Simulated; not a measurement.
# The cost of calculations on SnHClF

SnHClF has 4 atoms, and is taken here with a charge of +1 and with spin multiplicity 1. A run at the CCSD(T)/def2-TZVPP level (137 basis functions) took 27 s, on 2 threads of an AMD EPYC 7R43 (Zen 3).

Neighbour distances: Sn–F 2.39 Å, Cl–F 1.66 Å, Sn–H 1.76 Å. Single points, computed with an electronic-structure code. Settings: def2-TZVPP (137 functions); core potential. Each one ran with 2 threads of an AMD EPYC 7R43 (Zen 3).

| Method | Energy (hartree) | Correlation energy (hartree) | HOMO–LUMO gap (eV) | Wall time | Notes |
| --- | --- | --- | --- | --- | --- |
| PBE-D4 | −774.34902 | – | – | 1.1 s |  |
| r²SCAN-D4 | −774.62563 | – | – | 2.3 s |  |
| B3LYP-D4 | −774.72232 | – | – | 1.7 s |  |
| PBE0-D4 | −774.38215 | – | 4.20 | 1.6 s |  |
| ωB97M-V | −774.53073 | – | – | 4.9 s |  |
| CCSD(T) | −773.34330 | −0.77187 | – | 27 s | 10 frozen orbitals |

With matching settings and hardware, r²SCAN-D4 took about 2.1 times as long as PBE-D4, ωB97M-V about 4.5 times and CCSD(T) about 24 times.

The CCSD(T) run was launched with `dft run in.yaml --threads 2 --pin off --events-out ev --progress --plain --max-ram 4352MiB`.

Each time is the wall time of a single run on a host shared with other jobs, which makes it rough. The program was a development build of December 2026, and later builds may differ in speed. Unless noted, its times include a search for a lower state from other starts. Results belong to these settings; their convergence is not shown here.
